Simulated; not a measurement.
# Al4P3 at 9 levels of theory: results, times and hardware

Al4P3 has 7 atoms, and is taken here as neutral and with spin multiplicity 2. A run at the CCSD(T)/def2-SVP level (126 basis functions) needed 44 s, on 4 threads of an Intel Xeon at 2.5 GHz, building on an earlier run. Every run below took under five minutes.

Neighbour distances: Al–P 2.20 to 2.44 Å, Al–Al 2.78 to 2.88 Å. Single points, run with an electronic-structure code. Settings: unrestricted; no search from other starts. Each run used 4 threads of an Intel Xeon at 2.5 GHz.

| Method | Basis | Energy (hartree) | Correlation energy (hartree) | Wall time | Notes |
| --- | --- | --- | --- | --- | --- |
| PBE-D4 | def2-TZVP (259 functions) | −1992.94869 | – | 16 s | started from an earlier run |
| r²SCAN-D4 | def2-TZVP (259 functions) | −1993.75084 | – | 39 s | started from an earlier run |
| HF | STO-3G (63 functions) | −1966.64525 | – | 2.3 s |  |
| BHLYP-D4 | def2-TZVP (259 functions) | −1993.91883 | – | 54 s | started from an earlier run |
| r²SCAN0-D4 | def2-TZVP (259 functions) | −1993.71047 | – | 68 s | started from an earlier run |
| ωB97X-V | def2-TZVP (259 functions) | −1993.55946 | – | 86 s | started from an earlier run |
| MP2 | def2-TZVP (259 functions) | −1990.67886 | −0.68588 | 38 s | 35 frozen orbitals; started from an earlier run |
| RPA@PBE | def2-TZVP (259 functions) | −1991.08696 | −1.19087 | 30 s | 35 frozen orbitals; started from an earlier run |
| CCSD(T) | def2-SVP (126 functions) | −1989.93981 | −0.63657 | 44 s | 35 frozen orbitals; started from an earlier run |

No ratio to PBE-D4/def2-TZVP is drawn for the higher levels, because of different settings or a start from an earlier run.

The CCSD(T)/def2-SVP run was launched with `dft run in.yaml --threads 4 --pin off --events-out ev --progress --plain --max-ram 4787MiB`.

Each time is the wall time of a single run on a host shared with other jobs, which makes it rough. The program was a development build of December 2026, and later builds may differ in speed. The results hold for the settings shown, and need not be converged.
